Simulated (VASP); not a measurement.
# How long does r²SCAN take for Rb2KMoO3F3?

The system is a crystal of composition Rb2KMoO3F3. A run at the r²SCAN level (20 atoms, 3×3×3 k mesh) finished in 12 min in VASP, with 1 MPI rank on an Intel Xeon 6975P-C (Granite Rapids).

Cell: 20 atoms, space group P4_2nm, edges of 6.409, 6.409 and 9.241 Å, angles of 90°, 18.98 Å³ per atom. Single points with forces, stress and field gradients, run with VASP 6.6.1. Settings: plane waves to 520 eV with PAW (F, K_sv, Mo_sv, O, Rb_sv); a 3×3×3 k mesh; no spin polarisation.

| Method | Gap (eV) | Pressure (GPa) | Largest force (eV/Å) | Wall time | Hardware |
| --- | --- | --- | --- | --- | --- |
| PBE | 2.71 | −1.6 | 0.865 | 5.2 min | 1 MPI rank, Intel Xeon Platinum 8375C (Ice Lake) |
| r²SCAN | 3.04 | −4.1 | 1.303 | 12 min | 1 MPI rank, Intel Xeon 6975P-C (Granite Rapids) |

No cost ratio is given, since the runs differ in hardware and settings. The gap is 0.33 eV wider with r²SCAN than with PBE. The forces show that the atoms are well away from equilibrium. The time of r²SCAN includes a first step with PBE, which took 3.2 min.

Each step of the r²SCAN run was launched with `mpirun -np 1 vasp_std > vasp.out`.

Times are wall-clock times, each measured once on a shared host, where other jobs can slow it. Gaps are read on the k mesh, which can miss the band edges. Results belong to these settings; their convergence is not shown here.
